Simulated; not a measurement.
# What PBE and HSE06 cost for IrP3

The system is a crystal of composition IrP3. A run at the HSE06 level (16 atoms, 4×4×4 k mesh) needed 2.7 min, on one NVIDIA H100 GPU and 2 threads of an AMD EPYC 7R13 (Zen 3). Every run below took under five minutes.

Cell: 16 atoms, space group Im-3, edges of 6.966 Å, angles of 109.5°, 16.26 Å³ per atom. Single points with forces, stress and bands on a path, run with an electronic-structure code. Settings: a 4×4×4 k mesh; no spin polarisation. Each run used one NVIDIA H100 GPU and 2 threads of an AMD EPYC 7R13 (Zen 3).
- PBE (plane waves to 420 eV with PAW): 25 s; gap 0.18 eV, pressure 2.4 GPa, largest force 0.087 eV/Å
- r²SCAN (plane waves to 500 eV with PAW): 17 s; gap 0.37 eV, pressure 0.0 GPa, largest force 0.000 eV/Å
- HSE06 (plane waves to 420 eV with PAW): 2.7 min; gap 0.79 eV, pressure −2.6 GPa, largest force 0.113 eV/Å

No ratio to PBE is drawn for r²SCAN or HSE06, since the runs differ in settings. The gap is 0.61 eV wider with HSE06 than with PBE.

Starting cell: 16 atoms, space group Im-3, edges of 6.997 Å, angles of 109.5°, 16.48 Å³ per atom. Relaxation of cell and atoms, run with an electronic-structure code. Further output: fields on a grid. Settings: plane waves to 500 eV with PAW; a 4×4×4 k mesh; no spin polarisation. r²SCAN took 17 s on one NVIDIA H100 GPU and 2 threads of an AMD EPYC 7R13 (Zen 3). Result: relaxed volume 16.26 Å³/atom, gap 0.37 eV.

Times are wall-clock times, each measured once on a host shared with other jobs, which makes it rough. Other jobs may have used the GPU too. The program was a development build of December 2026, and later builds may differ in speed. Gaps are read on the k mesh, which can miss the band edges. Results belong to these settings; their convergence is not shown here.
